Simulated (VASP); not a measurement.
# The cost of calculations on UO

The system is a crystal of composition UO. A run at the r²SCAN level (2 atoms, 13×13×13 k mesh) needed 6.2 min in VASP, with 1 MPI rank on an Intel Xeon Platinum 8488C (Sapphire Rapids).

Cell: 2 atoms, space group Fm-3m, edges of 3.479 Å, angles of 60°, 14.89 Å³ per atom. Single points with populations, run with VASP 6.6.1. Settings: a 13×13×13 k mesh; spin-polarised.

| Method | Basis | Gap (eV) | Pressure (GPa) | Net moment (μB) | Wall time | Hardware | Notes |
| --- | --- | --- | --- | --- | --- | --- | --- |
| PBE | PAW (O, U), 600 eV | none | −6.8 | 2.03 | 59 s | 1 MPI rank, Intel Xeon 6975P-C (Granite Rapids) |  |
| PBEsol | PAW (O, U), 600 eV | none | −14.8 | 1.95 | 66 s | 1 MPI rank, Intel Xeon 6975P-C (Granite Rapids) |  |
| r²SCAN | PAW (O, U), 800 eV | none | −4.7 | 2.27 | 6.2 min | 1 MPI rank, Intel Xeon Platinum 8488C (Sapphire Rapids) | also field gradients |

No ratio to PBE is drawn for r²SCAN, since the runs differ in hardware and settings. The time of r²SCAN includes a first step with PBE, which took 70 s. A busy host probably lengthened the run of PBEsol.

Each step of the r²SCAN run was launched with `mpirun -np 1 vasp_std > vasp.out`.

Each time is the wall time of a single run on a shared host, where other jobs can slow it. Some runs may not have reached the lowest state. The results hold for the settings shown, and need not be converged.
